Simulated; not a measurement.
# What r²SCAN and MP2 cost for BSi2F2

BSi2F2 (SMILES FB(F)[Si]#[Si]) has 5 atoms, and is taken here as neutral and with spin multiplicity 2. A run at the MP2/def2-TZVPP level (177 basis functions) needed 2.8 min, on 1 thread of an AMD EPYC (Zen 3). Every run below took under five minutes.

Neighbour distances: Si–Si 2.16 Å, B–Si 2.00 Å, B–F 1.32 Å. Single points, run with an electronic-structure code. Settings: unrestricted. Hardware for each run: 1 thread of an AMD EPYC (Zen 3).

| Method | Basis | Energy (hartree) | Correlation energy (hartree) | Dipole (D) | Wall time | Notes |
| --- | --- | --- | --- | --- | --- | --- |
| PBE0 | def2-TZVPD (203 functions) | −803.17284 | – | 0.64 | 2.2 min | also forces |
| MP2 | def2-TZVPP (177 functions) | −802.30176 | −0.74947 | – | 2.8 min | 13 frozen orbitals |
| CCSD(T) | def2-SVP (78 functions) | −801.71378 | −0.64018 | – | 55 s | 13 frozen orbitals |

No ratio to PBE0/def2-TZVPD is drawn for MP2/def2-TZVPP or CCSD(T)/def2-SVP, since the runs differ in settings. ⟨S²⟩ of the unrestricted determinant reaches 1.32, against 0.75 for a pure spin state. The T1 diagnostic reaches 0.058, so coupled cluster is less dependable here than usual.

Another geometry was used too. Neighbour distances: Si–Si 2.16 Å, B–Si 1.91 Å, B–F 1.35 Å. Single point, run with an electronic-structure code. Settings: def2-SVP (78 functions); unrestricted; no search from other starts. r²SCAN-D4 took 11 s on 1 thread of an AMD EPYC (Zen 3). Result: energy −803.01539 hartree.

The MP2/def2-TZVPP run was launched with `dft run input.yaml --threads 1 --pin off --max-ram 2610MiB --events-out events.jsonl --progress --plain --runs-dir runs`.

Times are wall-clock times, each measured once on a shared host, where other jobs can slow it. The program was a development build of December 2026, and later builds may differ in speed. Unless noted, its times include a search for a lower state from other starts. The results hold for the settings shown, and need not be converged.
